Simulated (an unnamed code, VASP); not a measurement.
# Cd4Zn2Se6: PBEsol and HSE06

The system is an interface cell of composition Cd4Zn2Se6. A run at the HSE06 level (12 atoms, 4×4×1 k mesh) finished in 2.1 min in the unnamed code, on 7 threads of an Arm Neoverse V2.

Cell: 12 atoms, edges of 3.983, 3.983 and 19.005 Å, angles of 90°. Single point with forces, populations and analysis of states, run with the unnamed code. Settings: plane waves to 420 eV with PAW; a 4×4×1 k mesh; no spin polarisation. HSE06 took 2.1 min on 7 threads of an Arm Neoverse V2. Result: gap 1.63 eV, largest force 0.058 eV/Å.

The cell is the same as above. Single point with forces and stress, run with VASP 6.6.1. Settings: plane waves to 400 eV with PAW (Cd, Se, Zn); a 6×6×1 k mesh; no spin polarisation; PBEsol. Result: gap 0.52 eV, largest force 0.023 eV/Å.

A busy host probably lengthened the run of PBEsol.

Each time is the wall time of a single run on a host shared with other jobs, which makes it rough. The times of the unnamed code are those of a development build of December 2026. Gaps lie between the cell's highest filled and lowest empty level on the k mesh. Results belong to these settings; their convergence is not shown here.
